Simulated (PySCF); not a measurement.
The cost of calculations on C5H16N2OSi2

C5H16N2OSi2 (SMILES C[Si](C)(C)O[SiH]1NCCN1) has 26 atoms, and is taken here as neutral and with spin multiplicity 1. An NMR calculation at the PBE0/pcSseg-1 level (264 basis functions) took 99 s in PySCF, on 1 thread of an Arm Neoverse V1. Every run below took under five minutes.

Neighbour distances include: Si–O 1.65 to 1.68 Å, Si–N 1.73 to 1.74 Å, Si–C 1.87 to 1.88 Å, C–N 1.45 Å. NMR calculations, computed with PySCF 2.14.0 (with in-house routines). Settings: pcSseg-1 (264 functions); density fitting. Each run used 1 thread of an Arm Neoverse V1.

Method  Mean C shielding (ppm)  Mean H shielding (ppm)  HOMO–LUMO gap (eV)  Wall time  Notes
PBE0    164.9                   30.02                   7.49                99 s       also field gradients
WP04    152.3                   30.43                   7.13                2.1 min

No ratio is drawn from the two times, since the runs differ in settings.

Each time is the wall time of a single run on a shared host, where other jobs can slow it. Results belong to these settings; their convergence is not shown here.
